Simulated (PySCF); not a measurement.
# C6H6BrNO: results and run times by method

C6H6BrNO (SMILES CC(=O)c1c[nH]cc1Br) has 15 atoms, and is taken here as neutral and with spin multiplicity 1. A run at the B3LYP/def2-SVP level (174 basis functions) took 14 s in PySCF, on 1 thread of an Arm Neoverse V2. Every run below took under a minute.

Neighbour distances include: C–Br 1.87 Å, C–O 1.21 Å, C–N 1.35 to 1.36 Å, C–C 1.37 to 1.51 Å. NMR calculation, computed with PySCF 2.14.0 (with in-house routines). Settings: pcSseg-1 (207 functions); density fitting; continuum solvent, chloroform. WP04 took 36 s on 1 thread of an Arm Neoverse V2. Result: mean C shielding 52.0 ppm, mean H shielding 26.98 ppm, HOMO–LUMO gap 4.57 eV.

The geometry is the same as above. Single point, computed with PySCF 2.14.0 (with in-house routines). Settings: def2-SVP (174 functions); density fitting; continuum solvent, chloroform. B3LYP took 14 s on 1 thread of an Arm Neoverse V2. Result: energy −2935.83020 hartree, HOMO–LUMO gap 5.26 eV, dipole 7.80 D.

Each time is the wall time of a single run on a shared host, where other jobs can slow it. The results hold for the settings shown, and need not be converged.
